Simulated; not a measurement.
Timings for C3H4Cl3InN2: PBE, PBE0 and more

C3H4Cl3InN2 has 13 atoms, and is taken here with a charge of −1 and with spin multiplicity 2. A run at the PBE0-D4/def2-SVP level (170 basis functions) took 19 s, on 4 threads of an Intel Xeon at 2.5 GHz. Every run below took under a minute.

Neighbour distances include: In–Cl 2.36 to 2.42 Å, In–N 2.28 Å, N–N 1.34 Å, C–N 1.35 Å. Single points, computed with an electronic-structure code. Settings: def2-SVP (170 functions); unrestricted; no search from other starts; core potential. Hardware for each run: 4 threads of an Intel Xeon at 2.5 GHz.

Method   Energy (hartree)  Wall time  Notes
PBE-D4   −1795.72540       8.0 s      started from an earlier run
PBE0-D4  −1795.84446       19 s
ωB97M-V  −1796.34021       47 s       started from an earlier run

No ratio to PBE-D4 is drawn for PBE0-D4 or ωB97M-V, because of different settings or a start from an earlier run. The highest filled level lies above zero in at least one run, where the extra charge is then held only by the finite basis.

The PBE0-D4 run was launched with:
    dft run in.yaml --threads 4 --pin off --events-out ev --progress --plain --max-ram 4787MiB

Times are wall-clock times, each measured once on a host shared with other jobs, which makes it rough. The times of the program are those of a development build of December 2026. The results hold for the settings shown, and need not be converged.
